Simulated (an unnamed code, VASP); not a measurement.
# The cost of calculations on CdZn3Se3S

The system is an interface cell of composition CdZn3Se3S. A run at the HSE06 level (8 atoms, 4×4×1 k mesh) needed 11 s in the unnamed code, on one NVIDIA GB300 GPU and 8 threads of an Arm Neoverse V2.

Cell: 8 atoms, edges of 4.119, 4.119 and 10.996 Å, angles of 90°. Single points with forces, populations and analysis of states, computed with the unnamed code. Settings: a 4×4×1 k mesh; no spin polarisation. Hardware for each run: one NVIDIA GB300 GPU and 8 threads of an Arm Neoverse V2.

| Method | Basis | Gap (eV) | Largest force (eV/Å) | Wall time |
| --- | --- | --- | --- | --- |
| r²SCAN | PAW, 500 eV | 1.65 | 0.066 | 2.5 s |
| HSE06 | PAW, 420 eV | 2.22 | 0.050 | 11 s |

No ratio is drawn from the two times, since the runs differ in settings.

The cell is the same as above. Single points with forces and stress, run with VASP 6.6.1. Settings: no spin polarisation. Hardware for each run: 1 MPI rank on an Intel Xeon.

| Method | Basis | k mesh | Gap (eV) | Largest force (eV/Å) |
| --- | --- | --- | --- | --- |
| PBEsol | PAW (Cd, S, Se, Zn), 400 eV | 6×6×2 | 1.02 | 0.032 |
| r²SCAN | PAW (Cd, S, Se, Zn), 440 eV | 4×4×1 | 1.66 | 0.099 |

The HSE06 run was launched with `dft run in.yaml --threads 8 --pin off --max-ram 118750MiB --runs-dir r --events-out ev --progress --plain --backend cuda --devices 0,`.

Each time is the wall time of a single run on a host shared with other jobs, which makes it rough. Other jobs may have used the GPU too. The unnamed code was a development build of December 2026, and later builds may differ in speed. Gaps lie between the cell's highest filled and lowest empty level on the k mesh. The results hold for the settings shown, and need not be converged.
